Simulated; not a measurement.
What PBE and CCSD(T) cost for CH6AlFOSi

CH6AlFOSi (SMILES [OH][Al]([F])[CH2][SiH3]) has 11 atoms, and is taken here as neutral and with spin multiplicity 1. A run at the CCSD(T)/def2-TZVPP level (261 basis functions) needed 2.5 min, on 4 threads of an Arm Neoverse V2.

Neighbour distances include: Al–F 1.65 Å, Al–O 1.69 Å, Si–C 1.87 Å, Al–C 1.93 Å. Single points, run with an electronic-structure code. Hardware for each run: 4 threads of an Arm Neoverse V2.

Method     Basis                       Energy (hartree)  Correlation energy (hartree)  HOMO–LUMO gap (eV)  Dipole (D)  Wall time  Notes
PBE-D4     def2-TZVPP (261 functions)  −748.44891        –                             6.05                1.05        2.2 s      also forces
r²SCAN-D4  def2-TZVPP (261 functions)  −748.81660        –                             6.77                1.07        4.1 s      also forces
B3LYP-D4   def2-TZVPP (261 functions)  −749.03429        –                             7.65                1.03        4.5 s      also forces
PBE0-D4    def2-TZVPP (261 functions)  −748.50981        –                             8.17                –           2.8 s
ωB97X-V    def2-TZVPP (261 functions)  −748.81350        –                             12.42               –           8.0 s
B2PLYP     def2-TZVPP (261 functions)  −748.59710        –                             –                   –           4.9 s      13 frozen orbitals
MP2        def2-QZVPP (491 functions)  −747.75651        −0.94346                      –                   –           21 s       13 frozen orbitals
CCSD(T)    def2-TZVPP (261 functions)  −747.72555        −0.93961                      –                   –           2.5 min    13 frozen orbitals

At the same numerical settings on the same kind of machine, r²SCAN-D4/def2-TZVPP took about 1.8 times as long as PBE-D4/def2-TZVPP, and B3LYP-D4/def2-TZVPP about 2.0 times. No ratio to PBE-D4/def2-TZVPP is drawn for the other higher levels, since the runs differ in settings.

The CCSD(T)/def2-TZVPP run was launched with:
    dft run in.yaml --threads 4 --pin off --events-out ev --progress --plain --max-ram 10444MiB

Times are wall-clock times, each measured once on a shared host, where other jobs can slow it. The times of the program are those of a development build of December 2026. Unless noted, its times include a search for a lower state from other starts. The results hold for the settings shown, and need not be converged.
